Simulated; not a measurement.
# Timings for AlSiNH3OCl: HF and r²SCAN

AlSiNH3OCl has 8 atoms, and is taken here as neutral and with spin multiplicity 1. A run at the r²SCAN-D4/def2-SVP level (97 basis functions) finished in 1.9 s, on 2 threads of an Arm Neoverse V2.

Neighbour distances include: Al–Cl 2.06 Å, Si–O 1.51 Å, Al–O 1.88 Å, Al–N 1.80 Å. Single points, run with an electronic-structure code. Hardware for each run: 2 threads of an Arm Neoverse V2.

| Method | Basis | Energy (hartree) | HOMO–LUMO gap (eV) | Wall time | Notes |
| --- | --- | --- | --- | --- | --- |
| r²SCAN-D4 | def2-SVP (97 functions) | −1123.46867 | 0.74 | 1.9 s | no search from other starts |
| HF | STO-3G (40 functions) | −1108.68626 | – | 0.20 s |  |

No cost ratio is given, since the runs differ in settings.

The r²SCAN-D4/def2-SVP run was launched with `dft run input.yaml --threads 2 --pin off --max-ram 4350MiB --events-out events.jsonl --progress --plain --runs-dir runs`.

Each time is the wall time of a single run on a shared host, where other jobs can slow it. The times of the program are those of a development build of December 2026. Unless noted, its times include a search for a lower state from other starts. Results belong to these settings; their convergence is not shown here.
